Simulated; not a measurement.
# The cost of calculations on Mg2Ge

The system is a periodic cell of composition Mg2Ge. A run at the HSE06 level (96 atoms, 1×1×1 shifted k mesh) finished in 2.0 min, on one NVIDIA GB300 GPU and 8 threads of an Arm Neoverse V2. Every run below took under five minutes.

Cell: 96 atoms, space group Fm-3m, edges of 12.727 Å, angles of 90°, 21.48 Å³ per atom. Single points with forces, populations and analysis of states, computed with an electronic-structure code. Settings: no spin polarisation. Hardware for each run: one NVIDIA GB300 GPU and 8 threads of an Arm Neoverse V2.
- PBEsol (plane waves to 420 eV with PAW; 1×1×1 mesh; also stress): 5.0 s; gap 0.04 eV, largest force 0.000 eV/Å
- r²SCAN (plane waves to 500 eV with PAW; 1×1×1 shifted mesh; symmetry off): 25 s; gap 0.99 eV, largest force 0.014 eV/Å
- HSE06 (plane waves to 420 eV with PAW; 1×1×1 shifted mesh; symmetry off): 2.0 min; gap 1.09 eV, largest force 0.010 eV/Å

No ratio to PBEsol is drawn for r²SCAN or HSE06, since the runs differ in settings.

The HSE06 run was launched with `dft run in.yaml --threads 8 --pin off --max-ram 118750MiB --runs-dir r --events-out ev --progress --plain --backend cuda --devices 0,`.

Each time is the wall time of a single run on a shared host, where other jobs can slow it. Other jobs may have used the GPU too. The times of the program are those of a development build of December 2026. Gaps are read on the k mesh, which can miss the band edges. The results hold for the settings shown, and need not be converged.
